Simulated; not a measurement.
# C2H8GeSi: results and run times by method

C2H8GeSi (SMILES C=[CH][GeH2][SiH3]) has 12 atoms, and is taken here as neutral and with spin multiplicity 1. A run at the CCSD(T)/def2-TZVPP level (264 basis functions) took 2.1 min, on 4 threads of an Intel Xeon Platinum 8259CL (Cascade Lake). Every run below took under five minutes.

Neighbour distances include: Ge–Si 2.38 Å, Ge–C 1.94 Å, C–C 1.33 Å, Ge–H 1.54 Å. Single points, run with an electronic-structure code. Each run used 4 threads of an Intel Xeon Platinum 8259CL (Cascade Lake).

| Method | Basis | Energy (hartree) | Correlation energy (hartree) | HOMO–LUMO gap (eV) | Dipole (D) | Wall time | Notes |
| --- | --- | --- | --- | --- | --- | --- | --- |
| PBE-D4 | def2-TZVPP (264 functions) | −2446.94506 | – | 5.11 | 0.59 | 2.8 s | also forces |
| r²SCAN-D4 | def2-TZVPP (264 functions) | −2447.43747 | – | 5.53 | 0.59 | 4.1 s | also forces |
| PBE0-D4 | def2-TZVPP (264 functions) | −2447.04367 | – | 7.14 | – | 3.3 s |  |
| ωB97M-V | def2-TZVPP (264 functions) | −2447.32679 | – | 11.22 | 0.56 | 11 s | also forces |
| ωB97X-V | def2-TZVPP (264 functions) | −2447.26552 | – | 11.54 | – | 8.5 s |  |
| B2PLYP | def2-TZVPP (264 functions) | −2446.95411 | – | – | – | 6.0 s | 16 frozen orbitals |
| MP2 | def2-QZVPP (513 functions) | −2445.76842 | −1.01096 | – | – | 30 s | 16 frozen orbitals |
| CCSD(T) | def2-TZVPP (264 functions) | −2445.50253 | −0.79937 | – | – | 2.1 min | 16 frozen orbitals |

On like hardware and at like settings, r²SCAN-D4/def2-TZVPP took about 1.5 times as long as PBE-D4/def2-TZVPP, and ωB97M-V/def2-TZVPP about 4.0 times. No ratio to PBE-D4/def2-TZVPP is drawn for the other higher levels, since the runs differ in settings.

The CCSD(T)/def2-TZVPP run was launched with `dft run in.yaml --threads 4 --pin off --events-out ev --progress --plain --max-ram 10444MiB`.

Each time is the wall time of a single run on a shared host, where other jobs can slow it. The times of the program are those of a development build of December 2026. Unless noted, its times include a search for a lower state from other starts. Results belong to these settings; their convergence is not shown here.
